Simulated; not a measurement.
# The cost of calculations on BSi5

BSi5 has 6 atoms, and is taken here with a charge of −1 and with spin multiplicity 3, which need not be its ground state. A run at the PBE0-D4/def2-TZVPD level (252 basis functions) took 90 s, on 4 threads of an Arm Neoverse V2. Every run below took under five minutes.

Neighbour distances: Si–Si 2.25 to 2.49 Å, B–Si 1.89 to 2.10 Å. Single points, run with an electronic-structure code. Settings: def2-TZVPD (252 functions); unrestricted; no search from other starts. Each one ran with 4 threads of an Arm Neoverse V2.

| Method | Energy (hartree) | Wall time | Notes |
| --- | --- | --- | --- |
| PBE-D4 | −1471.55361 | 19 s | started from an earlier run |
| r²SCAN-D4 | −1472.14596 | 54 s | started from an earlier run |
| PBE0-D4 | −1471.65894 | 90 s |  |

No ratio to PBE-D4 is drawn for r²SCAN-D4 or PBE0-D4, because of different settings or a start from an earlier run. The highest filled level lies above zero in at least one run, where the extra charge is then held only by the finite basis.

The PBE0-D4 run was launched with `dft run in.yaml --threads 4 --pin off --events-out ev --progress --plain --max-ram 4787MiB`.

Times are wall-clock times, each measured once on a shared host, where other jobs can slow it. The program was a development build of December 2026, and later builds may differ in speed. The results hold for the settings shown, and need not be converged.
